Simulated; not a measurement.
# MoZn16Si15P32: results and run times by method

The system is a supercell of composition MoZn16Si15P32 with a charge of +2 per cell. A run at the HSE06 level (64 atoms, 1×1×1 shifted k mesh) needed 20 s, on one NVIDIA GB200 GPU and 8 threads of an Arm Neoverse V2. Every run below took under a minute.

Cell: 64 atoms, edges of 10.705, 10.705 and 10.445 Å, angles of 90°, 18.70 Å³ per atom. Single point with forces, populations and analysis of states, run with an electronic-structure code. Settings: plane waves to 420 eV with PAW; a 1×1×1 shifted k mesh; no spin polarisation; symmetry off. HSE06 took 20 s on one NVIDIA GB200 GPU and 8 threads of an Arm Neoverse V2. Result: gap 0.88 eV, largest force 0.388 eV/Å.

Starting cell: 64 atoms, edges of 10.705, 10.705 and 10.445 Å, angles of 90°, 18.70 Å³ per atom. Its atoms' positions may differ from those above. Relaxation of the atoms, run with an electronic-structure code. Further output: populations. Settings: plane waves to 420 eV with PAW; a 1×1×1 shifted k mesh; no spin polarisation; symmetry off. PBEsol took 4.4 s on one NVIDIA GB200 GPU and 8 threads of an Arm Neoverse V2. Result: gap 0.45 eV.

The HSE06 run was launched with `dft run in.yaml --threads 8 --pin off --max-ram 118750MiB --runs-dir r --events-out ev --progress --plain --backend cuda --devices 0, --max-vram 170GiB`.

Each time is the wall time of a single run on a host shared with other jobs, which makes it rough. Other jobs may have used the GPU too. The program was a development build of December 2026, and later builds may differ in speed. Gaps lie between the cell's highest filled and lowest empty level on the k mesh. The results hold for the settings shown, and need not be converged.
